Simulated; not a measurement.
The cost of calculations on CH3AlMg

CH3AlMg (SMILES [CH2-][Al+][MgH]) has 6 atoms, and is taken here as neutral and with spin multiplicity 1. A run at the r²SCAN-D4/def2-SVP level (65 basis functions) took 1.1 s, on 2 threads of an Arm Neoverse V1. Every run below took under ten seconds.

Neighbour distances: Mg–Al 2.64 Å, Al–C 1.88 Å, Mg–H 1.76 Å, C–H 1.11 Å. Single points, run with an electronic-structure code. Hardware for each run: 2 threads of an Arm Neoverse V1.

Method     Basis                    Energy (hartree)  Wall time  Notes
r²SCAN-D4  def2-SVP (65 functions)  −482.03487        1.1 s      no search from other starts
HF         STO-3G (26 functions)    −475.04206        0.10 s

No cost ratio is given, since the runs differ in settings.

The r²SCAN-D4/def2-SVP run was launched with:
    dft run input.yaml --threads 2 --pin off --max-ram 4350MiB --events-out events.jsonl --progress --plain --runs-dir runs

Each time is the wall time of a single run on a host shared with other jobs, which makes it rough. The times of the program are those of a development build of December 2026. Unless noted, its times include a search for a lower state from other starts. The results hold for the settings shown, and need not be converged.
